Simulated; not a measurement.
# Timings for Ru2P: PBE and r²SCAN

The system is a crystal of composition Ru2P. A relaxation of cell and atoms at the r²SCAN level (3 atoms, 14×14×14 k mesh) finished in 36 s, on 1 thread of an Arm Neoverse V1. Every run below took under a minute.

Starting cell: 3 atoms, space group Fm-3m, edges of 3.897 Å, angles of 60°, 13.95 Å³ per atom. Relaxation of cell and atoms, computed with an electronic-structure code. Settings: plane waves to 500 eV with PAW; a 14×14×14 k mesh; no spin polarisation. r²SCAN took 36 s on 1 thread of an Arm Neoverse V1. Result: relaxed volume 13.94 Å³/atom, no gap.

Starting cell: 3 atoms, space group Fm-3m, edges of 3.922 Å, angles of 60°, 14.22 Å³ per atom. Relaxation of cell and atoms, run with an electronic-structure code. Further output: fields on a grid. Settings: plane waves to 420 eV with PAW; a 14×14×14 k mesh; no spin polarisation. PBE took 16 s on 1 thread of an Arm Neoverse V2. Result: relaxed volume 14.21 Å³/atom, no gap.

The r²SCAN run was launched with `dft run input.yaml --threads 1 --pin off --max-ram 2560MiB --backend cpu --events-out ev --progress --plain --runs-dir out`.

Each time is the wall time of a single run on a host shared with other jobs, which makes it rough. The program was a development build of December 2026, and later builds may differ in speed. Results belong to these settings; their convergence is not shown here.
